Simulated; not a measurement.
# CH2AgBrSi: results and run times by method

CH2AgBrSi has 6 atoms, and is taken here as neutral and with spin multiplicity 1. A run at the r²SCAN-D4/def2-SVP level (105 basis functions) took 2.5 s, on 2 threads of an Arm Neoverse V1. Every run below took under ten seconds.

Neighbour distances include: Ag–Si 2.56 Å, Ag–C 2.01 Å, Si–Br 2.27 Å, Si–C 1.82 Å. Single points, run with an electronic-structure code. Hardware for each run: 2 threads of an Arm Neoverse V1.
- r²SCAN-D4 (def2-SVP, 105 functions; no search from other starts; core potential): 2.5 s; energy −3049.36453 hartree
- HF (STO-3G, 61 functions): 1.5 s; energy −8015.28433 hartree

No cost ratio is given, since the runs differ in settings.

The r²SCAN-D4/def2-SVP run was launched with `dft run input.yaml --threads 2 --pin off --max-ram 4350MiB --events-out events.jsonl --progress --plain --runs-dir runs`.

Times are wall-clock times, each measured once on a host shared with other jobs, which makes it rough. The program was a development build of December 2026, and later builds may differ in speed. Unless noted, its times include a search for a lower state from other starts. The results hold for the settings shown, and need not be converged.
